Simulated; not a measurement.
# Hf6TaO16: results and run times by method

The system is a supercell of composition Hf6TaO16. A run at the HSE06 level (23 atoms, 1×1×1 shifted k mesh) needed 39 s, on 8 threads of an Intel Xeon 6975P-C (Granite Rapids), building on an earlier run. Every run below took under a minute.

Cell: 23 atoms, edges of 7.192, 7.352 and 7.330 Å, angles of 58.7°, 60.8° and 60.5°, 11.91 Å³ per atom. Single points with forces, run with an electronic-structure code. Settings: a 1×1×1 shifted k mesh; spin-polarised; total moment held. Hardware for each run: 8 threads of an Intel Xeon 6975P-C (Granite Rapids).

| Method | Basis | Gap (eV) | Largest force (eV/Å) | Net moment (μB) | Wall time | Notes |
| --- | --- | --- | --- | --- | --- | --- |
| PBE | PAW (an earlier set), 550 eV | 0.49 | 0.020 | 1.00 | 4.0 s |  |
| r²SCAN | PAW (an earlier set), 500 eV | 0.98 | 0.616 | 1.00 | 6.1 s |  |
| HSE06 | PAW (an earlier set), 420 eV | 2.15 | 1.193 | 1.00 | 39 s | started from an earlier run; also populations, field gradients and analysis of states |

No ratio to PBE is drawn for r²SCAN or HSE06, since the runs differ in settings. At one k point in this cell, the results of HSE06 may be off.

The HSE06 run was launched with `dft run input.yaml --threads 8 --pin off --max-ram 18841MiB --backend cpu --events-out ev --progress --plain --runs-dir out`.

Each time is the wall time of a single run on a host shared with other jobs, which makes it rough. The times of the program are those of a development build of December 2026. With spin, its times can include a search for a lower state. Gaps lie between the cell's highest filled and lowest empty level on the k mesh. The 1×1×1 mesh is coarse, and a denser one would cost more. The results hold for the settings shown, and need not be converged.
